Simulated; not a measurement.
Timings for ScWAs3: PBEsol and r²SCAN

The system is a crystal of composition ScWAs3. A relaxation of cell and atoms at the r²SCAN+rVV10 level (5 atoms, 8×8×8 k mesh) needed 3.4 min, on 2 threads of an Arm Neoverse V2. Every run below took under five minutes.

Starting cell: 5 atoms, space group I4mm, edges of 5.997 Å, angles of 137.4°, 137.4° and 61.8°, 19.53 Å³ per atom. Relaxation of cell and atoms, computed with an electronic-structure code. Further output: fields on a grid. Settings: plane waves to 500 eV with PAW; an 8×8×8 k mesh; no spin polarisation. r²SCAN+rVV10 took 3.4 min on 2 threads of an Arm Neoverse V2. Result: relaxed volume 19.89 Å³/atom, no gap.

Starting cell: 5 atoms, space group I4mm, edges of 6.468 Å, angles of 137.2°, 137.2° and 62.2°, 24.73 Å³ per atom. Relaxation of cell and atoms, computed with an electronic-structure code. Settings: plane waves to 420 eV with PAW; a 6×6×6 k mesh; no spin polarisation. PBEsol took 72 s on 2 threads of an Arm Neoverse V2. Result: relaxed volume 19.53 Å³/atom, no gap.

The r²SCAN+rVV10 run was launched with:
    dft run input.yaml --threads 2 --pin off --max-ram 2211MiB --backend cpu --events-out ev --progress --plain --runs-dir out

Each time is the wall time of a single run on a shared host, where other jobs can slow it. The times of the program are those of a development build of December 2026. Results belong to these settings; their convergence is not shown here.
